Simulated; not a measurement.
# Timings for Si11AsH22: PBE, HSE06 and more

Si11AsH22 has 34 atoms, and is taken here with a charge of −1 and with spin multiplicity 3, which need not be its ground state. A run at the HSE06-D4/def2-TZVP level (587 basis functions) finished in 19 s, on one NVIDIA H100 GPU and 2 threads of an AMD EPYC 7R13 (Zen 3), building on an earlier run.

Neighbour distances: Si–As 2.38 Å, Si–Si 2.34 to 2.35 Å, As–H 1.56 Å, Si–H 1.50 Å. Single points, run with an electronic-structure code. Settings: def2-TZVP (587 functions); unrestricted; no search from other starts; density fitting. Each one ran with one NVIDIA H100 GPU and 2 threads of an AMD EPYC 7R13 (Zen 3).
- PBE-D4 (started from an earlier run): 13 s; energy −5431.68691 hartree
- HSE06-D4 (started from an earlier run): 19 s; energy −5431.99545 hartree
- PBE0-D4: 21 s; energy −5432.06925 hartree

No ratio to PBE-D4 is drawn for HSE06-D4 or PBE0-D4, because of different settings or a start from an earlier run. The highest filled level lies above zero in at least one run, where the extra charge is then held only by the finite basis.

The HSE06-D4 run was launched with `dft run in.yaml --threads 2 --pin off --events-out ev --progress --plain --max-ram 22528MiB --backend cuda --devices 0, --max-vram 18GiB`.

Times are wall-clock times, each measured once on a host shared with other jobs, which makes it rough. Other jobs may have used the GPU too. The program was a development build of December 2026, and later builds may differ in speed. Results belong to these settings; their convergence is not shown here.
